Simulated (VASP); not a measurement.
What PBE and r²SCAN cost for Zn2GeS3

The system is a crystal of composition Zn2GeS3. A run at the r²SCAN level (6 atoms, 2×2×1 k mesh) took 62 s in VASP, with 1 MPI rank on an AMD EPYC 9R14 (Zen 4). Every run below took under five minutes.

Cell: 6 atoms, space group P3m1, edges of 3.858, 3.858 and 10.533 Å, angles of 90°, 90° and 120°, 22.63 Å³ per atom. Single points with forces and stress, run with VASP 6.6.1. Settings: no spin polarisation.

Method  Basis                      k mesh  Gap (eV)  Pressure (GPa)  Largest force (eV/Å)  Wall time  Hardware
LDA     PAW (Ge_d, S, Zn), 500 eV  5×5×2   1.17      −4.6            0.172                 39 s       1 MPI rank, Intel Xeon
PBE     PAW (Ge_d, S, Zn), 520 eV  6×6×2   1.11      0.2             0.049                 84 s       1 MPI rank, AMD EPYC 7R43 (Zen 3)

No ratio is drawn from the two times, since the runs differ in hardware and settings. A busy host probably lengthened the run of PBE.

Another cell: 6 atoms, space group P1, edges of 3.858, 3.858 and 10.533 Å, angles of 90°, 90° and 120°, 22.63 Å³ per atom. Single point with forces and stress, run with VASP 6.6.1. Settings: plane waves to 450 eV with PAW (Ge_d, S, Zn); a 2×2×1 k mesh; no spin polarisation. r²SCAN took 62 s with 1 MPI rank on an AMD EPYC 9R14 (Zen 4). Result: gap 1.38 eV, pressure 0.2 GPa, largest force 1.183 eV/Å.

The forces show that the atoms are well away from equilibrium. The time of r²SCAN includes a first step with PBE, which took 14 s.

Each step of the r²SCAN run was launched with:
    mpirun -np 1 vasp_std > vasp.out

Each time is the wall time of a single run on a shared host, where other jobs can slow it. Gaps are read on the k mesh, which can miss the band edges. The 2×2×1 mesh is coarse, and a denser one would cost more. Results belong to these settings; their convergence is not shown here.
